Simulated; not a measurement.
# The cost of calculations on AgTlBr3

The system is a crystal of composition AgTlBr3. A run at the r²SCAN level (5 atoms, 4×4×4 k mesh) finished in 29 s, on 1 thread of an Arm Neoverse V2. Every run below took under five minutes.

Cell: 5 atoms, space group Cm, edges of 5.409, 5.409 and 5.407 Å, angles of 90.1°, 90.1° and 89.9°, 31.63 Å³ per atom. Single points with forces and stress, computed with an electronic-structure code. Settings: no spin polarisation.
- PBE (plane waves to 600 eV with PAW; 6×6×6 mesh): 13 s on 4 threads of an Arm Neoverse V2; no gap, pressure −0.2 GPa, largest force 0.048 eV/Å
- PBEsol (plane waves to 420 eV with PAW; 6×6×6 mesh; also Bader charges and fields on a grid): 63 s on 2 threads of an Arm Neoverse N1; no gap, pressure −2.6 GPa, largest force 0.051 eV/Å
- r²SCAN (plane waves to 500 eV with PAW; 4×4×4 mesh): 29 s on 1 thread of an Arm Neoverse V2; no gap, pressure −1.2 GPa, largest force 0.051 eV/Å

No ratio to PBE is drawn for r²SCAN, since the runs differ in hardware and settings.

The r²SCAN run was launched with `dft run input.yaml --threads 1 --pin off --max-ram 3072MiB --backend cpu --events-out ev --progress --plain --runs-dir out`.

Each time is the wall time of a single run on a host shared with other jobs, which makes it rough. The program was a development build of December 2026, and later builds may differ in speed. Results belong to these settings; their convergence is not shown here.
